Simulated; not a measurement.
# What PBE and CCSD(T) cost for CH6ClNSi

CH6ClNSi has 10 atoms, and is taken here as neutral and with spin multiplicity 1. A run at the CCSD(T)/def2-TZVPP level (230 basis functions) needed 21 s, on 4 threads of an AMD EPYC 9R45 (Zen 5).

Neighbour distances include: Si–Cl 2.16 Å, Si–N 2.01 Å, C–N 1.47 Å, Si–H 1.53 Å. The geometry need not be a minimum. Single points, run with an electronic-structure code. Each run used 4 threads of an AMD EPYC 9R45 (Zen 5).

| Method | Basis | Energy (hartree) | Correlation energy (hartree) | HOMO–LUMO gap (eV) | Wall time | Notes |
| --- | --- | --- | --- | --- | --- | --- |
| LDA | def2-TZVPP (230 functions) | −842.75128 | – | – | 0.50 s |  |
| PBE-D4 | def2-TZVPP (230 functions) | −845.78888 | – | – | 0.70 s |  |
| B97M-V | def2-TZVPP (230 functions) | −846.04421 | – | – | 2.6 s |  |
| r²SCAN-D4 | def2-TZVPP (230 functions) | −846.13067 | – | – | 1.2 s |  |
| HF | STO-3G (34 functions) | −834.84645 | – | – | 0.10 s |  |
| B3LYP-D4 | def2-TZVPP (230 functions) | −846.30109 | – | – | 0.90 s |  |
| PBE0-D4 | def2-TZVPP (230 functions) | −845.86453 | – | 5.32 | 1.1 s |  |
| ωB97M-V | def2-TZVPP (230 functions) | −846.15357 | – | – | 2.5 s |  |
| PBE-QIDH | def2-TZVPP (230 functions) | −845.67564 | – | – | 1.8 s | 12 frozen orbitals |
| MP2 | def2-QZVPP (434 functions) | −845.11456 | −0.76322 | – | 6.5 s | 12 frozen orbitals |
| RPA@PBE | def2-TZVPP (230 functions) | −845.47771 | −1.20011 | – | 1.6 s | 12 frozen orbitals |
| CCSD(T) | def2-TZVPP (230 functions) | −845.11554 | −0.79054 | – | 21 s | 12 frozen orbitals |

On like hardware and at like settings, PBE-QIDH/def2-TZVPP took about 0.67 times as long as B97M-V/def2-TZVPP, RPA@PBE/def2-TZVPP about 0.59 times and CCSD(T)/def2-TZVPP about 8.0 times. A ratio under one can come from fewer iterations or a quieter host. No ratio to B97M-V/def2-TZVPP is drawn for B3LYP-D4/def2-TZVPP or MP2/def2-QZVPP, because of different settings or a very short run.

Neighbour distances at the start include: Si–Cl 2.03 Å, Si–N 1.71 Å, C–N 1.45 Å, Si–H 1.45 to 1.46 Å. Geometry optimisation, computed with an electronic-structure code. Settings: def2-TZVP (172 functions). PBE0-D4 took 19 s on one NVIDIA H100 GPU and 2 threads of an AMD EPYC 7R13 (Zen 3). Result: energy −845.90991 hartree, dipole 2.22 D.

The CCSD(T)/def2-TZVPP run was launched with `dft run in.yaml --threads 4 --pin off --events-out ev --progress --plain --max-ram 9574MiB`.

Times are wall-clock times, each measured once on a host shared with other jobs, which makes it rough. Other jobs may have used the GPU too. The times of the program are those of a development build of December 2026. Unless noted, its times include a search for a lower state from other starts. The results hold for the settings shown, and need not be converged.
